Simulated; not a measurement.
# The cost of calculations on C4H8O2S

C4H8O2S (SMILES CC1OCOCS1) has 15 atoms, and is taken here as neutral and with spin multiplicity 1. A run at the r²SCAN-D4/def2-SVP level (142 basis functions) needed 2.2 s, on 4 threads of an Arm Neoverse V1. Every run below took under ten seconds.

Neighbour distances: C–S 1.83 to 1.85 Å, C–O 1.39 to 1.40 Å, C–C 1.52 Å, C–H 1.09 to 1.11 Å. Single points, run with an electronic-structure code. Hardware for each run: 4 threads of an Arm Neoverse V1.

| Method | Basis | Energy (hartree) | Wall time | Notes |
| --- | --- | --- | --- | --- |
| r²SCAN-D4 | def2-SVP (142 functions) | −705.30437 | 2.2 s | no search from other starts |
| HF | STO-3G (47 functions) | −695.16082 | 0.20 s |  |

No ratio is drawn from the two times, since the runs differ in settings.

The r²SCAN-D4/def2-SVP run was launched with `dft run input.yaml --threads 4 --pin off --max-ram 7830MiB --events-out events.jsonl --progress --plain --runs-dir runs`.

Times are wall-clock times, each measured once on a host shared with other jobs, which makes it rough. The times of the program are those of a development build of December 2026. Unless noted, its times include a search for a lower state from other starts. Results belong to these settings; their convergence is not shown here.
